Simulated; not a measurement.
# C3H5BN2O2: results and run times by method

C3H5BN2O2 (SMILES OB(O)c1ncc[nH]1) has 13 atoms, and is taken here as neutral and with spin multiplicity 3, which need not be its ground state. A run at the PBE0/def2-SVPD level (206 basis functions) took 13 s, on 4 threads of an Arm Neoverse V2.

Neighbour distances include: C–N 1.33 to 1.37 Å, B–O 1.36 Å, C–C 1.39 Å, B–C 1.56 Å. Single point, computed with an electronic-structure code. Settings: def2-SVPD (206 functions); unrestricted. PBE0 took 13 s on 4 threads of an Arm Neoverse V2. Result: energy −401.39729 hartree.

Another geometry was used too. Neighbour distances include: C–N 1.32 to 1.36 Å, B–O 1.35 to 1.36 Å, C–C 1.37 Å, B–C 1.56 Å. Single point, computed with an electronic-structure code. Settings: def2-SVP (137 functions); unrestricted; no search from other starts. r²SCAN-D4 took 3.9 s on 4 threads of an Arm Neoverse V2. Result: energy −401.59439 hartree.

The PBE0/def2-SVPD run was launched with `dft run input.yaml --threads 4 --pin off --max-ram 7830MiB --events-out events.jsonl --progress --plain --runs-dir runs`.

Each time is the wall time of a single run on a host shared with other jobs, which makes it rough. The times of the program are those of a development build of December 2026. Unless noted, its times include a search for a lower state from other starts. The results hold for the settings shown, and need not be converged.
